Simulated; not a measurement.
# What BLYP and CCSD(T) cost for C4H10ClGa

C4H10ClGa (SMILES CC[CH]([GaH2])CCl) has 16 atoms, and is taken here as neutral and with spin multiplicity 1. A run at the CCSD(T)/def2-TZVPP level (354 basis functions) needed 30 s, on one NVIDIA H100 GPU and 2 threads of an AMD EPYC 7R13 (Zen 3). Every run below took under a minute.

Neighbour distances include: Ga–C 2.00 Å, C–Cl 1.81 Å, C–C 1.50 to 1.53 Å, Ga–H 1.57 Å. Single points, run with an electronic-structure code. Hardware for each run: one NVIDIA H100 GPU and 2 threads of an AMD EPYC 7R13 (Zen 3).

| Method | Basis | Energy (hartree) | Correlation energy (hartree) | HOMO–LUMO gap (eV) | Dipole (D) | Wall time | Notes |
| --- | --- | --- | --- | --- | --- | --- | --- |
| BLYP-D4 | def2-TZVPP (354 functions) | −2543.54700 | – | 3.81 | – | 5.0 s |  |
| revPBE-D4 | def2-TZVPP (354 functions) | −2543.31941 | – | 3.97 | – | 6.5 s |  |
| B97M-V | def2-TZVPP (354 functions) | −2543.07448 | – | 4.24 | – | 9.0 s |  |
| r²SCAN-D4 | def2-TZVPP (354 functions) | −2543.41498 | – | 4.39 | 1.67 | 8.5 s | also forces |
| HSE06-D4 | def2-TZVPP (354 functions) | −2542.94431 | – | 5.10 | – | 11 s |  |
| PBE0-D4 | def2-TZVPP (354 functions) | −2542.96384 | – | 5.86 | – | 7.0 s |  |
| r²SCAN0-D4 | def2-TZVPP (354 functions) | −2543.37502 | – | 6.17 | – | 9.5 s |  |
| B2PLYP | def2-TZVPP (354 functions) | −2542.90060 | – | – | – | 8.0 s | 18 frozen orbitals |
| MP2 | def2-QZVPP (687 functions) | −2541.59047 | −1.44025 | – | – | 16 s | 18 frozen orbitals |
| RPA@PBE | def2-TZVPP (354 functions) | −2541.87898 | −1.86994 | – | – | 8.5 s | 18 frozen orbitals |
| CCSD(T) | def2-TZVPP (354 functions) | −2541.32735 | −1.23761 | – | – | 30 s | 18 frozen orbitals |

No ratio to BLYP-D4/def2-TZVPP is drawn for the higher levels, because of different settings or a GPU on a shared host.

The CCSD(T)/def2-TZVPP run was launched with `dft run in.yaml --threads 2 --pin off --events-out ev --progress --plain --max-ram 32768MiB --backend cuda --devices 0, --max-vram 18GiB`.

Times are wall-clock times, each measured once on a shared host, where other jobs can slow it. Other jobs may have used the GPU too. The program was a development build of December 2026, and later builds may differ in speed. Unless noted, its times include a search for a lower state from other starts. Results belong to these settings; their convergence is not shown here.
